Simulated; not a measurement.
# Timings for Cs8Ca8F23: PBEsol and HSE06

The system is a supercell of composition Cs8Ca8F23. A run at the HSE06 level (39 atoms, 1×1×1 shifted k mesh) took 13 s, on one NVIDIA GB200 GPU and 8 threads of an Arm Neoverse V2.

Cell: 39 atoms, edges of 8.989 Å, angles of 90°, 18.62 Å³ per atom. Single point with forces, populations and analysis of states, computed with an electronic-structure code. Settings: plane waves to 420 eV with PAW; a 1×1×1 shifted k mesh; spin-polarised; symmetry off. HSE06 took 13 s on one NVIDIA GB200 GPU and 8 threads of an Arm Neoverse V2. Result: gap 1.92 eV, largest force 0.090 eV/Å, net moment 1.00 μB.

Starting cell: 39 atoms, edges of 8.989 Å, angles of 90°, 18.62 Å³ per atom. Its atoms' positions may differ from those above. Relaxation of the atoms, run with an electronic-structure code. Further output: populations. Settings: plane waves to 420 eV with PAW; a 1×1×1 shifted k mesh; spin-polarised; symmetry off. PBEsol took 2.8 s on one NVIDIA GB200 GPU and 8 threads of an Arm Neoverse V2. Result: gap 1.27 eV, net moment 1.00 μB.

The HSE06 run was launched with `dft run in.yaml --threads 8 --pin off --max-ram 118750MiB --runs-dir r --events-out ev --progress --plain --backend cuda --devices 0, --max-vram 170GiB`.

Each time is the wall time of a single run on a host shared with other jobs, which makes it rough. Other jobs may have used the GPU too. The program was a development build of December 2026, and later builds may differ in speed. With spin, its times can include a search for a lower state. Gaps lie between the cell's highest filled and lowest empty level on the k mesh. The 1×1×1 mesh is coarse, and a denser one would cost more. Results belong to these settings; their convergence is not shown here.
